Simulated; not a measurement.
What r²SCAN and PBE0 cost for SnSiH3OF3

SnSiH3OF3 (SMILES F[Si](F)(F)[O][SnH3]) has 9 atoms, and is taken here as neutral and with spin multiplicity 3, which need not be its ground state. A run at the PBE0/def2-SVPD level (172 basis functions) finished in 44 s, on 2 threads of an Arm Neoverse V2. Every run below took under a minute.

Neighbour distances: Sn–O 2.00 Å, Si–F 1.60 Å, Si–O 1.60 Å, Sn–H 1.70 to 1.71 Å. Single point, computed with an electronic-structure code. Settings: def2-SVPD (172 functions); unrestricted; core potential. PBE0 took 44 s on 2 threads of an Arm Neoverse V2. Result: energy −879.50425 hartree.

Another geometry was used too. Neighbour distances: Sn–O 1.98 Å, Si–F 1.57 to 1.58 Å, Si–O 1.57 Å, Sn–H 1.65 to 1.66 Å. Single point, computed with an electronic-structure code. Settings: def2-SVP (115 functions); unrestricted; no search from other starts; core potential. r²SCAN-D4 took 8.1 s on 2 threads of an Arm Neoverse V2. Result: energy −879.84428 hartree.

The PBE0/def2-SVPD run was launched with:
    dft run input.yaml --threads 2 --pin off --max-ram 5220MiB --events-out events.jsonl --progress --plain --runs-dir runs

Times are wall-clock times, each measured once on a host shared with other jobs, which makes it rough. The program was a development build of December 2026, and later builds may differ in speed. Unless noted, its times include a search for a lower state from other starts. The results hold for the settings shown, and need not be converged.
